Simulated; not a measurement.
# How long does CCSD(T) take for C2HMgO?

C2HMgO has 5 atoms, and is taken here as neutral and with spin multiplicity 2. A run at the CCSD(T)/def2-TZVPP level (139 basis functions) took 36 s, on 2 threads of an Intel Xeon 6975P-C (Granite Rapids).

Neighbour distances: Mg–C 2.07 Å, C–O 1.17 Å, C–C 1.30 Å, C–H 1.08 Å. Single points, computed with an electronic-structure code. Settings: def2-TZVPP (139 functions); unrestricted. Each one ran with 2 threads of an Intel Xeon 6975P-C (Granite Rapids).

| Method | Energy (hartree) | Correlation energy (hartree) | Wall time | Notes |
| --- | --- | --- | --- | --- |
| PBE-D4 | −351.84103 | – | 1.4 s |  |
| r²SCAN-D4 | −352.02720 | – | 3.0 s |  |
| B3LYP-D4 | −352.15967 | – | 1.6 s |  |
| PBE0-D4 | −351.85467 | – | 2.0 s |  |
| ωB97M-V | −352.06735 | – | 6.0 s |  |
| CCSD(T) | −351.56761 | −0.75071 | 36 s | 4 frozen orbitals |

No ratio to PBE-D4 is drawn for the higher levels, because of different settings or searches for a lower state.

The CCSD(T) run was launched with `dft run in.yaml --threads 2 --pin off --events-out ev --progress --plain --max-ram 4352MiB`.

Times are wall-clock times, each measured once on a shared host, where other jobs can slow it. The times of the program are those of a development build of December 2026. Unless noted, its times include a search for a lower state from other starts. Results belong to these settings; their convergence is not shown here.
